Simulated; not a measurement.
# The cost of calculations on W24HS48

The system is a supercell of composition W24HS48 with a charge of −1 per cell. A run at the HSE06 level (73 atoms, 1×1×1 shifted k mesh) needed 30 s, on one NVIDIA H100 GPU and 4 threads of an AMD EPYC 7R13 (Zen 3), building on an earlier run. Every run below took under a minute.

Cell: 73 atoms, edges of 10.833, 10.833 and 12.165 Å, angles of 90°, 90° and 120°, 16.93 Å³ per atom. Single points with forces, computed with an electronic-structure code. Settings: no spin polarisation. Hardware for each run: one NVIDIA H100 GPU and 4 threads of an AMD EPYC 7R13 (Zen 3).
- PBE (plane waves to 420 eV with PAW (an earlier set); 2×2×2 shifted mesh; started from an earlier run; also populations and analysis of states): 7.8 s; gap 0.72 eV, largest force 0.134 eV/Å
- r²SCAN (plane waves to 500 eV with PAW (an earlier set); 2×2×2 shifted mesh): 8.7 s; gap 0.80 eV, largest force 0.270 eV/Å
- HSE06 (plane waves to 420 eV with PAW (an earlier set); 1×1×1 shifted mesh; started from an earlier run; also populations and analysis of states): 30 s; gap 1.42 eV, largest force 0.514 eV/Å

No ratio to PBE is drawn for r²SCAN or HSE06, since the runs differ in settings.

Times are wall-clock times, each measured once on a shared host, where other jobs can slow it. Other jobs may have used the GPU too. The times of the program are those of a development build of December 2026. Gaps lie between the cell's highest filled and lowest empty level on the k mesh. The results hold for the settings shown, and need not be converged.
